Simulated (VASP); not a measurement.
# Sn2P3 at 2 levels of theory: results, times and hardware

The system is a crystal of composition Sn2P3. A relaxation of cell and atoms at the r²SCAN level (5 atoms, 6×6×4 k mesh) needed 58 min in VASP, with 1 MPI rank on an Intel Xeon 6975P-C (Granite Rapids).

Starting cell: 5 atoms, space group P-3m1, edges of 4.214, 4.214 and 6.557 Å, angles of 90°, 90° and 120°, 20.17 Å³ per atom. Relaxations of cell and atoms, run with VASP 6.6.1. Settings: a 6×6×4 k mesh; no spin polarisation.
- PBE (plane waves to 500 eV with PAW (P, Sn_d)): 12 min with 1 MPI rank on an Intel Xeon; relaxed volume 22.77 Å³/atom, no gap
- r²SCAN (plane waves to 600 eV with PAW (P, Sn_d)): 58 min with 1 MPI rank on an Intel Xeon 6975P-C (Granite Rapids); relaxed volume 20.63 Å³/atom, no gap

No cost ratio is given, since the runs differ in hardware and settings. The time of r²SCAN includes a first step with PBE, which took 34 s. A busy host probably lengthened the run of r²SCAN.

Each step of the r²SCAN run was launched with `mpirun -np 1 vasp_std > vasp.out`.

Times are wall-clock times, each measured once on a shared host, where other jobs can slow it. The results hold for the settings shown, and need not be converged.
